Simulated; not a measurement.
The cost of calculations on La4NbO3

The system is a crystal of composition La4NbO3. A run at the r²SCAN level (8 atoms, 12×12×2 k mesh) finished in 4.2 min, on 1 thread of an Arm Neoverse V1. Every run below took under five minutes.

Cell: 8 atoms, space group P-3m1, edges of 3.789, 3.789 and 14.519 Å, angles of 90°, 90° and 120°, 22.56 Å³ per atom. Single points with forces, stress and populations, computed with an electronic-structure code. Settings: spin-polarised. Each run used 1 thread of an Arm Neoverse V1.

Method  Basis        k mesh   Gap (eV)  Pressure (GPa)  Largest force (eV/Å)  Net moment (μB)  Wall time
PBE     PAW, 420 eV  6×6×2    none      0.0             0.044                 1.38             52 s
r²SCAN  PAW, 500 eV  12×12×2  none      0.0             0.103                 1.25             4.2 min

No ratio is drawn from the two times, since the runs differ in settings.

The r²SCAN run was launched with:
    dft run input.yaml --threads 1 --pin off --max-ram 2560MiB --backend cpu --events-out ev --progress --plain --runs-dir out

Times are wall-clock times, each measured once on a shared host, where other jobs can slow it. The program was a development build of December 2026, and later builds may differ in speed. With spin, its times can include a search for a lower state. Some runs may not have reached the lowest state. The results hold for the settings shown, and need not be converged.
